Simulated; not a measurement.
# The cost of calculations on Y31NbN32

The system is a supercell of composition Y31NbN32 with a charge of +2 per cell. A run at the HSE06 level (64 atoms, 1×1×1 shifted k mesh) took 15 s, on one NVIDIA GB200 GPU and 8 threads of an Arm Neoverse V2. Every run below took under a minute.

Cell: 64 atoms, edges of 9.713 Å, angles of 90°, 14.32 Å³ per atom. Single points with forces, populations and analysis of states, run with an electronic-structure code. Settings: a 1×1×1 shifted k mesh; no spin polarisation; symmetry off. Each one ran with one NVIDIA GB200 GPU and 8 threads of an Arm Neoverse V2.
- r²SCAN (plane waves to 500 eV with PAW): 3.4 s; gap 1.87 eV, largest force 0.102 eV/Å
- HSE06 (plane waves to 420 eV with PAW): 15 s; gap 2.52 eV, largest force 0.395 eV/Å

No cost ratio is given, since the runs differ in settings.

The HSE06 run was launched with `dft run in.yaml --threads 8 --pin off --max-ram 118750MiB --runs-dir r --events-out ev --progress --plain --backend cuda --devices 0, --max-vram 170GiB`.

Times are wall-clock times, each measured once on a host shared with other jobs, which makes it rough. Other jobs may have used the GPU too. The times of the program are those of a development build of December 2026. Gaps lie between the cell's highest filled and lowest empty level on the k mesh. Results belong to these settings; their convergence is not shown here.
